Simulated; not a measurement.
# How long does CCSD(T) take for SiOClF?

SiOClF has 4 atoms, and is taken here as neutral and with spin multiplicity 1. A run at the CCSD(T)/def2-TZVPP level (146 basis functions) took 12 s, on 2 threads of an Intel Xeon Platinum 8488C (Sapphire Rapids).

Neighbour distances: Si–Cl 2.08 Å, Si–O 1.75 Å, O–F 1.45 Å. Single points, computed with an electronic-structure code. Settings: def2-TZVPP (146 functions). Each one ran with 2 threads of an Intel Xeon Platinum 8488C (Sapphire Rapids).

| Method | Energy (hartree) | Correlation energy (hartree) | HOMO–LUMO gap (eV) | Wall time | Notes |
| --- | --- | --- | --- | --- | --- |
| PBE-D4 | −924.28803 | – | – | 0.90 s |  |
| r²SCAN-D4 | −924.64367 | – | – | 1.6 s |  |
| B3LYP-D4 | −924.81644 | – | – | 1.2 s |  |
| PBE0-D4 | −924.33132 | – | 4.77 | 1.2 s |  |
| ωB97M-V | −924.70450 | – | – | 3.3 s |  |
| CCSD(T) | −923.56706 | −0.83340 | – | 12 s | 12 frozen orbitals |

With matching settings and hardware, ωB97M-V took about 2.1 times as long as r²SCAN-D4, and CCSD(T) about 7.2 times.

The CCSD(T) run was launched with `dft run in.yaml --threads 2 --pin off --events-out ev --progress --plain --max-ram 4352MiB`.

Each time is the wall time of a single run on a host shared with other jobs, which makes it rough. The times of the program are those of a development build of December 2026. Unless noted, its times include a search for a lower state from other starts. Results belong to these settings; their convergence is not shown here.
